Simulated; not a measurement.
# WGa62O96 at 3 levels of theory: results, times and hardware

The system is a supercell of composition WGa62O96. A run at the HSE06 level (159 atoms, 1×1×1 k mesh) needed 46 s, on one NVIDIA H100 GPU and 4 threads of an AMD EPYC 7R13 (Zen 3), building on an earlier run. Every run below took under a minute.

Cell: 159 atoms, edges of 12.456, 12.333 and 11.754 Å, angles of 90°, 103.7° and 90°, 11.03 Å³ per atom. Single points with forces, computed with an electronic-structure code. Settings: no spin polarisation. Each one ran with one NVIDIA H100 GPU and 4 threads of an AMD EPYC 7R13 (Zen 3).

| Method | Basis | k mesh | Gap (eV) | Largest force (eV/Å) | Wall time | Notes |
| --- | --- | --- | --- | --- | --- | --- |
| PBE | PAW (an earlier set), 420 eV | 2×2×2 shifted | 1.69 | 0.049 | 37 s | started from an earlier run; also populations and analysis of states |
| r²SCAN | PAW (an earlier set), 500 eV | 1×1×1 | 1.91 | 0.507 | 7.7 s |  |
| HSE06 | PAW (an earlier set), 420 eV | 1×1×1 | 3.02 | 0.993 | 46 s | started from an earlier run; also populations and analysis of states |

No ratio to PBE is drawn for r²SCAN or HSE06, since the runs differ in settings.

Each time is the wall time of a single run on a host shared with other jobs, which makes it rough. Other jobs may have used the GPU too. The times of the program are those of a development build of December 2026. Gaps lie between the cell's highest filled and lowest empty level on the k mesh. The results hold for the settings shown, and need not be converged.
